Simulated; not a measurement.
Hg5Cd3Te8: results and run times by method

The system is a periodic cell of composition Hg5Cd3Te8. A run at the HSE06 level (128 atoms, 1×1×1 k mesh) finished in 6.9 min, on one NVIDIA GB200 GPU and 8 threads of an Arm Neoverse V2. Every run below took under ten minutes.

Cell: 128 atoms, space group P1, edges of 18.392 Å, angles of 60°, 34.37 Å³ per atom. Single point with forces, populations and analysis of states, run with an electronic-structure code. Settings: plane waves to 420 eV with PAW; a 1×1×1 k mesh; no spin polarisation. HSE06 took 6.9 min on one NVIDIA GB200 GPU and 8 threads of an Arm Neoverse V2. Result: gap 0.55 eV, largest force 0.124 eV/Å.

Starting cell: 128 atoms, space group P1, edges of 18.391 Å, angles of 60°, 34.36 Å³ per atom. Relaxation of the atoms and part of the cell, run with an electronic-structure code. Further output: populations. Settings: plane waves to 420 eV with PAW; a 1×1×1 shifted k mesh; no spin polarisation. PBEsol took 17 s on one NVIDIA GB200 GPU and 8 threads of an Arm Neoverse V2. Result: relaxed volume 34.37 Å³/atom, gap 0.97 eV.

The HSE06 run was launched with:
    dft run in.yaml --threads 8 --pin off --max-ram 118750MiB --runs-dir r --events-out ev --progress --plain --backend cuda --devices 0, --max-vram 170GiB

Times are wall-clock times, each measured once on a host shared with other jobs, which makes it rough. Other jobs may have used the GPU too. The program was a development build of December 2026, and later builds may differ in speed. Gaps are read on the k mesh, which can miss the band edges. Results belong to these settings; their convergence is not shown here.
